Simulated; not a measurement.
# The cost of calculations on C7H8CuN

C7H8CuN has 17 atoms, and is taken here with a charge of −1 and with spin multiplicity 2. A run at the PBE0-D4/def2-SVP level (183 basis functions) finished in 8.5 s, on 4 threads of an Arm Neoverse V2. Every run below took under a minute.

Neighbour distances include: Cu–N 1.91 Å, Cu–C 1.87 Å, C–N 1.35 Å, C–C 1.35 to 1.40 Å. Single points, computed with an electronic-structure code. Settings: def2-SVP (183 functions); unrestricted; no search from other starts. Each one ran with 4 threads of an Arm Neoverse V2.
- PBE-D4 (started from an earlier run): 4.8 s; energy −1965.69913 hartree
- r²SCAN-D4 (started from an earlier run): 12 s; energy −1966.14636 hartree
- PBE0-D4: 8.5 s; energy −1965.72670 hartree

No ratio to PBE-D4 is drawn for r²SCAN-D4 or PBE0-D4, because of different settings or a start from an earlier run. The highest filled level lies above zero in at least one run, where the extra charge is then held only by the finite basis.

The PBE0-D4 run was launched with `dft run in.yaml --threads 4 --pin off --events-out ev --progress --plain --max-ram 4787MiB`.

Times are wall-clock times, each measured once on a shared host, where other jobs can slow it. The times of the program are those of a development build of December 2026. The results hold for the settings shown, and need not be converged.
